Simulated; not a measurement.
ZrTi2O6 at 2 levels of theory: results, times and hardware

The system is a crystal of composition ZrTi2O6. A relaxation of cell and atoms at the r²SCAN level (9 atoms, 8×8×8 k mesh) took 2.4 min, on 2 threads of an Intel Xeon Platinum 8375C (Ice Lake). Every run below took under five minutes.

Starting cell: 9 atoms, space group Immm, edges of 3.459, 4.892 and 5.992 Å, angles of 114.1°, 106.8° and 90°, 9.76 Å³ per atom. Relaxation of cell and atoms, run with an electronic-structure code. Settings: plane waves to 500 eV with PAW; an 8×8×8 k mesh; no spin polarisation. r²SCAN took 2.4 min on 2 threads of an Intel Xeon Platinum 8375C (Ice Lake). Result: relaxed volume 9.80 Å³/atom, gap 1.85 eV.

Starting cell: 9 atoms, space group Immm, edges of 3.483, 4.926 and 6.033 Å, angles of 114.1°, 106.8° and 90°, 9.96 Å³ per atom. Relaxation of cell and atoms, computed with an electronic-structure code. Further output: fields on a grid. Settings: plane waves to 420 eV with PAW; an 8×8×8 k mesh; no spin polarisation. PBE took 2.0 min on 2 threads of an Arm Neoverse V1. Result: relaxed volume 10.00 Å³/atom, gap 1.45 eV.

The r²SCAN run was launched with:
    dft run input.yaml --threads 2 --pin off --max-ram 5120MiB --backend cpu --events-out ev --progress --plain --runs-dir out

Each time is the wall time of a single run on a host shared with other jobs, which makes it rough. The times of the program are those of a development build of December 2026. Gaps are read on the k mesh, which can miss the band edges. The results hold for the settings shown, and need not be converged.
